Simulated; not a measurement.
# CH5ClOSSi at 2 levels of theory: results, times and hardware

CH5ClOSSi has 10 atoms, and is taken here with a charge of −1 and with spin multiplicity 2. A run at the RPA@HSE06/x2c-TZVPPall level (258 basis functions) took 38 s, on 4 threads of an Intel Xeon Platinum 8488C (Sapphire Rapids). Every run below took under a minute.

Neighbour distances include: Si–S 2.14 Å, C–Cl 1.84 Å, Si–C 1.90 Å, C–O 1.37 Å. Single point, run with an electronic-structure code. Settings: x2c-TZVPPall (258 functions); restricted open-shell. RPA@HSE06 (17 frozen orbitals) took 38 s on 4 threads of an Intel Xeon Platinum 8488C (Sapphire Rapids). Result: energy −1266.17484 hartree, correlation energy −1.43627 hartree.

Another geometry was used too. Neighbour distances include: Si–S 2.39 Å, C–Cl 2.06 Å, Si–C 2.13 Å, C–O 1.54 Å. The geometry need not be a minimum. Single point, computed with an electronic-structure code. Settings: x2c-TZVPPall (258 functions); unrestricted. PBE0-D3(BJ)-ATM took 13 s on 4 threads of an Intel Xeon Platinum 8488C (Sapphire Rapids). Result: energy −1266.88647 hartree.

The RPA@HSE06 run was launched with `dft run in.yaml --threads 4 --pin off --events-out ev --progress --plain --max-ram 10444MiB`.

Each time is the wall time of a single run on a shared host, where other jobs can slow it. The program was a development build of December 2026, and later builds may differ in speed. Unless noted, its times include a search for a lower state from other starts. Results belong to these settings; their convergence is not shown here.
